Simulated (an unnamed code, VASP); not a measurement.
# Timings for Sn3C14Se6: r²SCAN

The system is an interface cell of composition Sn3C14Se6. A run at the r²SCAN level (23 atoms, 6×6×1 k mesh) took 3.9 h in VASP, with 1 MPI rank on an Intel Xeon.

Cell: 23 atoms, edges of 6.570, 6.570 and 21.580 Å, angles of 90°, 90° and 120°. Single point with forces and stress, computed with VASP 6.6.1. Settings: plane waves to 580 eV with PAW (C, Se, Sn_d); a 6×6×1 k mesh; no spin polarisation. r²SCAN took 3.9 h with 1 MPI rank on an Intel Xeon. Result: no gap, largest force 0.017 eV/Å.

The time of r²SCAN includes a first step with PBE, which took 86 min.

Another structure of this composition: 23 atoms, edges of 6.521, 6.521 and 21.380 Å, angles of 90°, 90° and 120°. Single point with forces and fields on a grid, run with the unnamed code. Settings: plane waves to 420 eV with fully relativistic PAW; a 6×6×1 k mesh; noncollinear spin; PBEsol+SOC. Result: no gap, largest force 0.046 eV/Å.

Each step of the r²SCAN run was launched with `mpirun -np 1 vasp_std > vasp.out`.

Each time is the wall time of a single run on a shared host, where other jobs can slow it. The unnamed code was a development build of December 2026. The results hold for the settings shown, and need not be converged.
